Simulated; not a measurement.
# Sn2F3: results and run times by method

Sn2F3 has 5 atoms, and is taken here with a charge of +1 and with spin multiplicity 1. A run at the PBE0-D4/def2-TZVP level (193 basis functions) finished in 2.7 s, on 4 threads of an Arm Neoverse V1. Every run below took under ten seconds.

Neighbour distances: Sn–Sn 3.46 Å, Sn–F 1.95 to 2.18 Å. Single points, run with an electronic-structure code. Settings: def2-TZVP (193 functions); no search from other starts; core potential. Hardware for each run: 4 threads of an Arm Neoverse V1.

| Method | Energy (hartree) | HOMO–LUMO gap (eV) | Wall time | Notes |
| --- | --- | --- | --- | --- |
| PBE-D4 | −727.91166 | 1.76 | 1.8 s | started from an earlier run |
| r²SCAN-D4 | −728.22118 | 2.10 | 3.6 s | started from an earlier run |
| PBE0-D4 | −727.90521 | 3.57 | 2.7 s |  |

No ratio to PBE-D4 is drawn for r²SCAN-D4 or PBE0-D4, because of different settings or a start from an earlier run.

The PBE0-D4 run was launched with `dft run in.yaml --threads 4 --pin off --events-out ev --progress --plain --max-ram 4787MiB`.

Each time is the wall time of a single run on a host shared with other jobs, which makes it rough. The program was a development build of December 2026, and later builds may differ in speed. Results belong to these settings; their convergence is not shown here.
